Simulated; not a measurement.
# BH3SOCl2: results and run times by method

BH3SOCl2 has 8 atoms, and is taken here as neutral and with spin multiplicity 1. A geometry optimisation at the PBE0-D4/def2-SVP level (97 basis functions) needed 1.7 min, on 2 threads of an Arm Neoverse V2. Every run below took under five minutes.

Neighbour distances at the start: B–Cl 1.75 to 1.76 Å, B–O 1.37 Å, S–H 1.35 to 1.38 Å, O–H 0.96 Å. No bond of normal length joins BHOCl2 and H2S, which come within 2.21 Å. Geometry optimisation, computed with an electronic-structure code. Settings: def2-SVP (97 functions). PBE0-D4 took 1.7 min on 2 threads of an Arm Neoverse V2. Result: energy −1419.57248 hartree, dipole 0.96 D.

Neighbour distances at the start: B–Cl 1.76 to 1.84 Å, B–O 1.35 Å, S–H 1.36 to 1.38 Å, O–H 0.98 Å. No bond of normal length joins BHOCl2 and H2S, which come within 2.57 Å. Geometry optimisation, run with an electronic-structure code. Settings: def2-SVP (97 functions). PBE took 28 s on 2 threads of an Arm Neoverse V1. Result: energy −1419.44735 hartree, dipole 1.48 D.

The PBE0-D4 run was launched with `dft run input.yaml --threads 2 --pin off --max-ram 3072MiB --backend cpu --events-out ev --progress --plain --runs-dir out`.

Each time is the wall time of a single run on a host shared with other jobs, which makes it rough. The program was a development build of December 2026, and later builds may differ in speed. Unless noted, its times include a search for a lower state from other starts. Results belong to these settings; their convergence is not shown here.
